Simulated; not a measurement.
# Timings for C2H9ClHfN2O: BLYP, CCSD(T) and more

C2H9ClHfN2O has 16 atoms, and is taken here as neutral and with spin multiplicity 1. A run at the CCSD(T)/def2-TZVPP level (379 basis functions) needed 16 s, on one NVIDIA H100 GPU and 2 threads of an AMD EPYC 7R13 (Zen 3). Every run below took under a minute.

Neighbour distances include: Hf–Cl 2.39 Å, Hf–O 1.93 Å, Hf–N 2.02 to 2.03 Å, Hf–C 2.94 Å. Single points, computed with an electronic-structure code. Settings: core potential. Hardware for each run: one NVIDIA H100 GPU and 2 threads of an AMD EPYC 7R13 (Zen 3).

| Method | Basis | Energy (hartree) | Correlation energy (hartree) | HOMO–LUMO gap (eV) | Dipole (D) | Wall time | Notes |
| --- | --- | --- | --- | --- | --- | --- | --- |
| BLYP-D4 | def2-TZVPP (379 functions) | −774.84184 | – | 4.32 | – | 3.9 s |  |
| revPBE-D4 | def2-TZVPP (379 functions) | −774.84710 | – | 4.41 | – | 3.5 s |  |
| B97M-V | def2-TZVPP (379 functions) | −774.78489 | – | 4.82 | – | 4.7 s |  |
| r²SCAN-D4 | def2-TZVPP (379 functions) | −774.78579 | – | 4.84 | 3.22 | 5.5 s | also forces |
| CAM-B3LYP-D4 | def2-TZVPP (379 functions) | −774.80110 | – | 8.45 | – | 6.5 s |  |
| HSE06-D4 | def2-TZVPP (379 functions) | −774.44925 | – | 5.66 | – | 4.8 s |  |
| PBE0-D4 | def2-TZVPP (379 functions) | −774.47298 | – | 6.41 | – | 3.6 s |  |
| B2PLYP | def2-TZVPP (379 functions) | −774.49301 | – | – | – | 4.0 s | 10 frozen orbitals |
| MP2 | def2-QZVPP (706 functions) | −773.77951 | −1.68002 | – | – | 5.5 s | 10 frozen orbitals |
| RPA@PBE | def2-TZVPP (379 functions) | −774.40754 | −2.42835 | – | – | 7.5 s | 10 frozen orbitals |
| CCSD(T) | def2-TZVPP (379 functions) | −773.72262 | −1.64920 | – | – | 16 s | 10 frozen orbitals |

No ratio to BLYP-D4/def2-TZVPP is drawn for the higher levels, because of different settings or a GPU on a shared host.

The CCSD(T)/def2-TZVPP run was launched with `dft run in.yaml --threads 2 --pin off --events-out ev --progress --plain --max-ram 22528MiB --backend cuda --devices 0, --max-vram 18GiB`.

Times are wall-clock times, each measured once on a host shared with other jobs, which makes it rough. Other jobs may have used the GPU too. The program was a development build of December 2026, and later builds may differ in speed. Unless noted, its times include a search for a lower state from other starts. Results belong to these settings; their convergence is not shown here.
